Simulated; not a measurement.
# How long does RPA@PBE take for C12H10IMoO2P?

C12H10IMoO2P has 27 atoms, and is taken here as neutral and with spin multiplicity 1. A run at the RPA@PBE/def2-TZVP level (621 basis functions) finished in 12 s, on one NVIDIA H100 GPU and 2 threads of an AMD EPYC 7R13 (Zen 3), building on an earlier run. Every run below took under a minute.

Neighbour distances include: Mo–I 2.87 Å, Mo–P 2.42 Å, Mo–C 1.95 to 2.41 Å, C–P 1.74 Å. Single points, run with an electronic-structure code. Hardware for each run: one NVIDIA H100 GPU and 2 threads of an AMD EPYC 7R13 (Zen 3).

| Method | Basis | Energy (hartree) | Correlation energy (hartree) | HOMO–LUMO gap (eV) | Dipole (D) | Wall time | Notes |
| --- | --- | --- | --- | --- | --- | --- | --- |
| LDA | def2-TZVP (621 functions) | −1314.34128 | – | 2.01 | – | 5.5 s | no search from other starts; density fitting; core potential; started from an earlier run |
| PBE-D4 | def2-TZVP (621 functions) | −1320.57564 | – | 2.04 | 5.42 | 7.0 s | no search from other starts; density fitting; core potential; started from an earlier run; also forces |
| r²SCAN-D4 | def2-TZVP (621 functions) | −1321.21516 | – | 2.27 | – | 8.0 s | no search from other starts; density fitting; core potential; started from an earlier run |
| HF | STO-3G (143 functions) | −11725.98577 | – | 8.76 | – | 2.7 s | no search from other starts |
| PBE0-D4 | def2-TZVP (621 functions) | −1320.59455 | – | 3.70 | – | 5.5 s | no search from other starts; density fitting; core potential; started from an earlier run |
| PBE-QIDH | def2-mTZVPP (422 functions) | −1319.71265 | – | – | – | 6.5 s | 23 frozen orbitals; density fitting; core potential |
| MP2 | def2-TZVP (621 functions) | −1318.72541 | −3.54146 | – | – | 9.5 s | 23 frozen orbitals; no search from other starts; core potential; started from an earlier run |
| RPA@PBE | def2-TZVP (621 functions) | −1320.12934 | −5.14721 | – | – | 12 s | 23 frozen orbitals; no search from other starts; core potential; started from an earlier run |

No ratio to PBE-D4/def2-TZVP is drawn for the higher levels, since the runs differ in settings.

The RPA@PBE/def2-TZVP run was launched with `dft run in.yaml --threads 2 --pin off --events-out ev --progress --plain --max-ram 22528MiB --backend cuda --devices 0, --max-vram 18GiB`.

Times are wall-clock times, each measured once on a host shared with other jobs, which makes it rough. Other jobs may have used the GPU too. The times of the program are those of a development build of December 2026. Unless noted, its times include a search for a lower state from other starts. Results belong to these settings; their convergence is not shown here.
